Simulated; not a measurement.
# Cd31Te33 at 2 levels of theory: results, times and hardware

The system is a supercell of composition Cd31Te33 with a charge of −2 per cell. A run at the HSE06 level (64 atoms, 1×1×1 shifted k mesh) finished in 76 s, on one NVIDIA GB200 GPU and 8 threads of an Arm Neoverse V2. Every run below took under five minutes.

Cell: 64 atoms, edges of 12.979 Å, angles of 90°, 34.16 Å³ per atom. Single point with forces, populations and analysis of states, computed with an electronic-structure code. Settings: plane waves to 420 eV with PAW; a 1×1×1 shifted k mesh; no spin polarisation; symmetry off. HSE06 took 76 s on one NVIDIA GB200 GPU and 8 threads of an Arm Neoverse V2. Result: gap 1.95 eV, largest force 0.234 eV/Å.

Starting cell: 64 atoms, edges of 12.979 Å, angles of 90°, 34.16 Å³ per atom. Its atoms' positions may differ from those above. Relaxation of the atoms, computed with an electronic-structure code. Further output: populations. Settings: plane waves to 420 eV with PAW; a 1×1×1 shifted k mesh; no spin polarisation; symmetry off. PBEsol took 20 s on one NVIDIA GB200 GPU and 8 threads of an Arm Neoverse V2. Result: gap 1.15 eV.

The HSE06 run was launched with `dft run in.yaml --threads 8 --pin off --max-ram 118750MiB --runs-dir r --events-out ev --progress --plain --backend cuda --devices 0, --max-vram 170GiB`.

Times are wall-clock times, each measured once on a shared host, where other jobs can slow it. Other jobs may have used the GPU too. The program was a development build of December 2026, and later builds may differ in speed. Gaps lie between the cell's highest filled and lowest empty level on the k mesh. The results hold for the settings shown, and need not be converged.
